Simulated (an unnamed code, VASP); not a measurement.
# Ba2GeSe4: results and run times by method

The system is a crystal of composition Ba2GeSe4. A relaxation of cell and atoms at the r²SCAN+rVV10 level (7 atoms, 4×4×4 k mesh) took 73 s in the unnamed code, on 4 threads of an Arm Neoverse V2.

Starting cell: 7 atoms, space group I-42m, edges of 6.766 Å, angles of 114.1°, 114.1° and 100.5°, 33.45 Å³ per atom. Relaxation of cell and atoms, run with the unnamed code. Settings: plane waves to 500 eV with PAW; a 4×4×4 k mesh; no spin polarisation. r²SCAN+rVV10 took 73 s on 4 threads of an Arm Neoverse V2. Result: relaxed volume 34.42 Å³/atom, gap 0.66 eV.

Starting cell: 7 atoms, space group P1, edges of 6.629, 6.666 and 6.686 Å, angles of 111.5°, 110.4° and 107.3°, 32.16 Å³ per atom. Relaxation of cell and atoms, run with VASP 6.6.1. Settings: plane waves to 500 eV with PAW (Ba_sv, Ge_d, Se); a 4×4×4 k mesh; no spin polarisation; PBEsol. Result: relaxed volume 32.06 Å³/atom, gap 1.51 eV.

The r²SCAN+rVV10 run was launched with `dft run input.yaml --threads 4 --pin off --max-ram 4608MiB --backend cpu --events-out ev --progress --plain --runs-dir out`.

Times are wall-clock times, each measured once on a shared host, where other jobs can slow it. The unnamed code was a development build of December 2026, and later builds may differ in speed. Gaps are read on the k mesh, which can miss the band edges. Results belong to these settings; their convergence is not shown here.
